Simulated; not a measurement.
The cost of calculations on YPd2Ge2

The system is a crystal of composition YPd2Ge2. A run at the r²SCAN level (5 atoms, 5×5×5 k mesh) needed 9.8 s, on 1 thread of an Intel Xeon Platinum 8488C (Sapphire Rapids). Every run below took under five minutes.

Starting cell: 5 atoms, space group I4/mmm, edges of 5.837 Å, angles of 138.1°, 138.1° and 60.7°, 17.52 Å³ per atom. Relaxation of cell and atoms, run with an electronic-structure code. Settings: plane waves to 420 eV with PAW; a 12×12×12 k mesh; no spin polarisation. PBEsol took 3.6 min on 1 thread of an Arm Neoverse V1. Result: relaxed volume 17.80 Å³/atom, no gap.

Another cell: 5 atoms, space group I4/mmm, edges of 4.316, 4.316 and 5.838 Å, angles of 68.3°, 68.3° and 90°, 18.55 Å³ per atom. Single point with forces and stress, run with an electronic-structure code. Settings: plane waves to 500 eV with PAW; a 5×5×5 k mesh; no spin polarisation. r²SCAN took 9.8 s on 1 thread of an Intel Xeon Platinum 8488C (Sapphire Rapids). Result: no gap, pressure −1.4 GPa, largest force 0.472 eV/Å.

The r²SCAN run was launched with:
    dft run input.yaml --threads 1 --pin off --max-ram 2560MiB --backend cpu --events-out ev --progress --plain --runs-dir out

Times are wall-clock times, each measured once on a host shared with other jobs, which makes it rough. The times of the program are those of a development build of December 2026. Results belong to these settings; their convergence is not shown here.
